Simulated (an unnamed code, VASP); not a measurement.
The cost of calculations on VSi15C16

The system is a supercell of composition VSi15C16 with a charge of +1 per cell. A run at the HSE06 level (32 atoms, 1×1×1 shifted k mesh) finished in 14 min in VASP, with 1 MPI rank on an Intel Xeon Platinum 8259CL (Cascade Lake).

Cell: 32 atoms, edges of 7.586 Å, angles of 109.5°, 10.50 Å³ per atom. Single points with forces and stress, run with VASP 6.6.1. Settings: a 1×1×1 shifted k mesh; no spin polarisation.

Method  Basis                      Largest force (eV/Å)  Wall time  Hardware                                                 Notes
PBE     PAW (C, Si, V_sv), 520 eV  0.022                 1.8 min    1 MPI rank, Intel Xeon Platinum 8481C (Sapphire Rapids)
r²SCAN  PAW (C, Si, V_sv), 580 eV  0.074                 8.2 min    1 MPI rank, Intel Xeon Platinum 8481C (Sapphire Rapids)
HSE06   PAW (C, Si, V_sv), 520 eV  0.162                 14 min     1 MPI rank, Intel Xeon Platinum 8259CL (Cascade Lake)    PRECFOCK = Fast; also fields on a grid

No ratio to PBE is drawn for r²SCAN or HSE06, since the runs differ in hardware or settings. The times of r²SCAN and HSE06 include a first step with PBE, which took 2.7 min and 2.6 min.

The cell is the same as above. Single points with forces, computed with the unnamed code. Settings: a 1×1×1 shifted k mesh; no spin polarisation. Hardware for each run: one NVIDIA H100 GPU and 2 threads of an AMD EPYC 7R13 (Zen 3).

Method  Basis                         Gap (eV)  Largest force (eV/Å)
LDA     PAW (an earlier set), 420 eV  1.77      0.195
r²SCAN  PAW (an earlier set), 500 eV  2.18      0.033

Each step of the HSE06 run was launched with:
    mpirun -np 1 vasp_std > vasp.out

Times are wall-clock times, each measured once on a host shared with other jobs, which makes it rough. Gaps lie between the cell's highest filled and lowest empty level on the k mesh. The 1×1×1 mesh is coarse, and a denser one would cost more. Results belong to these settings; their convergence is not shown here.
